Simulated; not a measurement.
# Timings for CH5NO3W: BLYP, CCSD(T) and more

CH5NO3W (SMILES C[N]=[W](=[O])([OH])[OH]) has 11 atoms, and is taken here as neutral and with spin multiplicity 1. A run at the CCSD(T)/def2-TZVPP level (281 basis functions) finished in 13 min, on 4 threads of an Arm Neoverse V2.

Neighbour distances include: W–O 1.71 to 1.90 Å, W–N 1.75 Å, C–N 1.42 Å, O–H 0.96 Å. Single points, computed with an electronic-structure code. Settings: core potential. Each run used 4 threads of an Arm Neoverse V2.

| Method | Basis | Energy (hartree) | Correlation energy (hartree) | HOMO–LUMO gap (eV) | Dipole (D) | Wall time | Notes |
| --- | --- | --- | --- | --- | --- | --- | --- |
| BLYP-D4 | def2-TZVPP (281 functions) | −388.92206 | – | 4.58 | – | 2.8 s |  |
| revPBE-D4 | def2-TZVPP (281 functions) | −388.97353 | – | 4.63 | – | 3.0 s |  |
| B97M-V | def2-TZVPP (281 functions) | −388.88498 | – | 5.10 | – | 15 s |  |
| r²SCAN-D4 | def2-TZVPP (281 functions) | −388.84981 | – | 5.00 | 4.22 | 7.5 s | also forces |
| BHLYP-D4 | def2-TZVPP (281 functions) | −388.64326 | – | 8.97 | – | 4.4 s |  |
| HSE06-D4 | def2-TZVPP (281 functions) | −388.58663 | – | 6.00 | – | 4.4 s |  |
| PBE0-D4 | def2-TZVPP (281 functions) | −388.60223 | – | 6.77 | – | 4.3 s |  |
| PBE-QIDH | def2-TZVPP (281 functions) | −388.45458 | – | – | – | 9.5 s | 5 frozen orbitals |
| MP2 | def2-QZVPP (516 functions) | −388.26159 | −1.76465 | – | – | 31 s | 5 frozen orbitals |
| RPA@PBE | def2-TZVPP (281 functions) | −388.74341 | −2.35976 | – | – | 11 s | 5 frozen orbitals |
| CCSD(T) | def2-TZVPP (281 functions) | −388.13485 | −1.65379 | – | – | 13 min | 5 frozen orbitals |

At the same numerical settings on the same kind of machine, PBE-QIDH/def2-TZVPP took about 3.4 times as long as BLYP-D4/def2-TZVPP, RPA@PBE/def2-TZVPP about 3.8 times and CCSD(T)/def2-TZVPP about 280 times. No ratio to BLYP-D4/def2-TZVPP is drawn for r²SCAN-D4/def2-TZVPP or MP2/def2-QZVPP, since the runs differ in settings.

The CCSD(T)/def2-TZVPP run was launched with `dft run in.yaml --threads 4 --pin off --events-out ev --progress --plain --max-ram 11315MiB`.

Each time is the wall time of a single run on a host shared with other jobs, which makes it rough. The times of the program are those of a development build of December 2026. Unless noted, its times include a search for a lower state from other starts. The results hold for the settings shown, and need not be converged.
